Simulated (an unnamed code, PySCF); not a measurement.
# The cost of calculations on C4H9FSSi

C4H9FSSi (SMILES CS[SiH]1CC(F)C1) has 16 atoms, and is taken here as neutral and with spin multiplicity 1. A run at the CCSD(T)/def2-SVP level (151 basis functions) took 33 s in the unnamed code, on 4 threads of an Arm Neoverse V1.

Neighbour distances include: Si–S 2.14 Å, C–S 1.84 Å, Si–C 1.90 Å, C–F 1.39 Å. Single points, computed with the unnamed code. Each run used 4 threads of an Arm Neoverse V1.

| Method | Basis | Energy (hartree) | Correlation energy (hartree) | Wall time | Notes |
| --- | --- | --- | --- | --- | --- |
| MP2 | def2-TZVPP (365 functions) | −943.97726 | −1.22778 | 10 s | 15 frozen orbitals |
| CCSD(T) | def2-SVP (151 functions) | −943.28188 | −1.07486 | 33 s | 15 frozen orbitals |

No cost ratio is given, since the runs differ in settings.

Another geometry was used too. Neighbour distances include: Si–S 2.14 Å, C–S 1.82 Å, Si–C 1.90 to 1.91 Å, C–F 1.38 Å. NMR calculation, run with PySCF 2.14.0 (with in-house routines). Settings: ANO-RCC-VDZP (151 functions); density fitting; WP04. Result: mean C shielding 137.4 ppm, mean H shielding 29.39 ppm, HOMO–LUMO gap 6.19 eV.

Another geometry was used too. Neighbour distances include: Si–S 2.14 Å, C–S 1.83 Å, Si–C 1.91 Å, C–F 1.38 Å. Single point, run with the unnamed code. Settings: def2-SVP (151 functions); no search from other starts. r²SCAN-D4 took 2.5 s on 4 threads of an Arm Neoverse V1. Result: energy −944.77892 hartree.

The CCSD(T)/def2-SVP run was launched with `dft run input.yaml --threads 4 --pin off --max-ram 7830MiB --events-out events.jsonl --progress --plain --runs-dir runs`.

Times are wall-clock times, each measured once on a shared host, where other jobs can slow it. The times of the unnamed code are those of a development build of December 2026. Unless noted, its times include a search for a lower state from other starts. The results hold for the settings shown, and need not be converged.
